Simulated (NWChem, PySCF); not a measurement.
# C2H2N3 at 6 levels of theory: results, times and hardware

C2H2N3 (SMILES c1nnc[n-]1) has 7 atoms, and is taken here with a charge of −1 and with spin multiplicity 1.

Neighbour distances: N–N 1.35 Å, C–N 1.32 to 1.34 Å, C–H 1.08 Å. Single points, run with NWChem 7.3.0.
- BLYP (3-21G, 49 functions; also forces): 6.3 s on 1 thread of an AMD EPYC 9R45 (Zen 5); energy −240.21967 hartree, HOMO–LUMO gap 5.75 eV
- HF (def2-SVP, 80 functions; also forces): 22 s on 1 thread of an Intel Xeon Platinum 8175M (Skylake); energy −240.03842 hartree, HOMO–LUMO gap 14.08 eV
- B3LYP (6-31G*, 79 functions; Cartesian functions; also forces): 16 s on 1 thread of an AMD EPYC 9R45 (Zen 5); energy −241.67132 hartree, HOMO–LUMO gap 8.11 eV
- PBE0 (def2-SVP, 80 functions; also forces): 61 s on 1 thread of an Intel Xeon Platinum 8175M (Skylake); energy −241.22625 hartree, HOMO–LUMO gap 8.60 eV
- B2PLYP (pcseg-2, 178 functions; 5 frozen orbitals): 4.4 min on 1 thread of an Intel Xeon Platinum 8175M (Skylake); energy −241.58945 hartree

No ratio to BLYP/3-21G is drawn for B3LYP/6-31G*, PBE0/def2-SVP or B2PLYP/pcseg-2, since the runs differ in hardware or settings. The highest filled level lies above zero in at least one run, where the extra charge is then held only by the finite basis.

The geometry is the same as above. Single point, run with PySCF 2.14.0. Settings: DZP (85 functions); unrestricted; CCSD(T) (5 frozen orbitals). Result: energy −241.07130 hartree, correlation energy −0.79633 hartree.

The CCSD(T)/DZP run was launched with `OMP_NUM_THREADS=1 python calc.py`.

Each time is the wall time of a single run on a shared host, where other jobs can slow it. Results belong to these settings; their convergence is not shown here.
